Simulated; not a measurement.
# AlSi64 at 2 levels of theory: results, times and hardware

The system is a supercell of composition AlSi64. A run at the HSE06 level (65 atoms, 1×1×1 shifted k mesh) took 11 min, on 7 threads of an Arm Neoverse V2.

Cell: 65 atoms, edges of 10.866 Å, angles of 90°, 19.74 Å³ per atom. Single points with forces, populations and analysis of states, run with an electronic-structure code. Settings: a 1×1×1 shifted k mesh; spin-polarised; symmetry off. Hardware for each run: 7 threads of an Arm Neoverse V2.

| Method | Basis | Gap (eV) | Largest force (eV/Å) | Net moment (μB) | Wall time |
| --- | --- | --- | --- | --- | --- |
| r²SCAN | PAW, 500 eV | 0.08 | 0.127 | 0.99 | 96 s |
| HSE06 | PAW, 420 eV | – | 0.071 | – | 11 min |

No cost ratio is given, since the runs differ in settings. At one k point in this cell, the results of HSE06 may be off.

The HSE06 run was launched with `dft run in.yaml --threads 7 --pin off --max-ram 13300MiB --runs-dir r --events-out ev --progress --plain`.

Times are wall-clock times, each measured once on a shared host, where other jobs can slow it. The times of the program are those of a development build of December 2026. With spin, its times can include a search for a lower state. Gaps lie between the cell's highest filled and lowest empty level on the k mesh. The results hold for the settings shown, and need not be converged.
